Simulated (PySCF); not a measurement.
# How long does PBE0 take for C5H7Cl?

C5H7Cl (SMILES C=C(Cl)C1CC1) has 13 atoms, and is taken here as neutral and with spin multiplicity 1. A TDDFT calculation at the PBE0/def2-SVPD level (183 basis functions) needed 28 s in PySCF, on 1 thread of an Arm Neoverse V2.

Neighbour distances: C–Cl 1.74 Å, C–C 1.32 to 1.51 Å, C–H 1.07 to 1.08 Å. TDDFT calculations with polarisability, run with PySCF 2.14.0 (with in-house routines). Settings: density fitting. Each run used 1 thread of an Arm Neoverse V2.

| Method | Basis | Lowest singlet excitation (eV) | HOMO–LUMO gap (eV) | Wall time | Notes |
| --- | --- | --- | --- | --- | --- |
| B97-D | def2-SVPD (183 functions) | 5.74 | 4.94 | 14 s | 3 singlets and 5 triplets; continuum solvent, dimethylsulfoxide |
| B3LYP | 6-31++G** (154 functions) | 5.68 | 6.43 | 20 s | 6 singlets and 5 triplets |
| PBE0 | def2-SVPD (183 functions) | 6.29 | 6.97 | 28 s | 6 singlets and 2 triplets; also fields on a grid |

No ratio to B97-D/def2-SVPD is drawn for B3LYP/6-31++G** or PBE0/def2-SVPD, since the runs differ in settings.

Each time is the wall time of a single run on a shared host, where other jobs can slow it. The results hold for the settings shown, and need not be converged.
